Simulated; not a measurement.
# B2O3: results and run times by method

B2O3 has 5 atoms, and is taken here as neutral and with spin multiplicity 5, which need not be its ground state. A run at the CCSD(T)/def2-TZVPP level (155 basis functions) took 76 s, on 4 threads of an Arm Neoverse V2, building on an earlier run. Every run below took under five minutes.

Neighbour distances: B–O 1.35 to 1.37 Å. Single points, run with an electronic-structure code. Settings: unrestricted; no search from other starts. Each run used 4 threads of an Arm Neoverse V2.

| Method | Basis | Energy (hartree) | Correlation energy (hartree) | Wall time | Notes |
| --- | --- | --- | --- | --- | --- |
| LDA | def2-TZVP (155 functions) | −273.17551 | – | 0.70 s | started from an earlier run |
| PBE-D4 | def2-TZVP (155 functions) | −275.03442 | – | 1.4 s | started from an earlier run |
| B97M-V | def2-TZVP (155 functions) | −275.28949 | – | 4.0 s | started from an earlier run |
| r²SCAN-D4 | def2-TZVP (155 functions) | −275.21210 | – | 3.2 s | started from an earlier run |
| HF | STO-3G (25 functions) | −270.24974 | – | 0.10 s |  |
| PBE0-D4 | def2-TZVP (155 functions) | −275.03232 | – | 2.2 s | started from an earlier run |
| PBE-QIDH | def2-TZVP (155 functions) | −274.97622 | – | 3.1 s | 5 frozen orbitals; started from an earlier run |
| MP2 | def2-TZVP (155 functions) | −274.74778 | −0.71931 | 1.2 s | 5 frozen orbitals; started from an earlier run |
| RPA@PBE | def2-TZVP (155 functions) | −275.16164 | −1.27076 | 2.3 s | 5 frozen orbitals; started from an earlier run |
| CCSD(T) | def2-TZVPP (155 functions) | −274.80935 | −0.78088 | 76 s | 5 frozen orbitals; started from an earlier run |

No ratio to PBE-D4/def2-TZVP is drawn for the higher levels, because of different settings or a start from an earlier run.

The CCSD(T)/def2-TZVPP run was launched with `dft run in.yaml --threads 4 --pin off --events-out ev --progress --plain --max-ram 3916MiB`.

Times are wall-clock times, each measured once on a shared host, where other jobs can slow it. The program was a development build of December 2026, and later builds may differ in speed. Results belong to these settings; their convergence is not shown here.
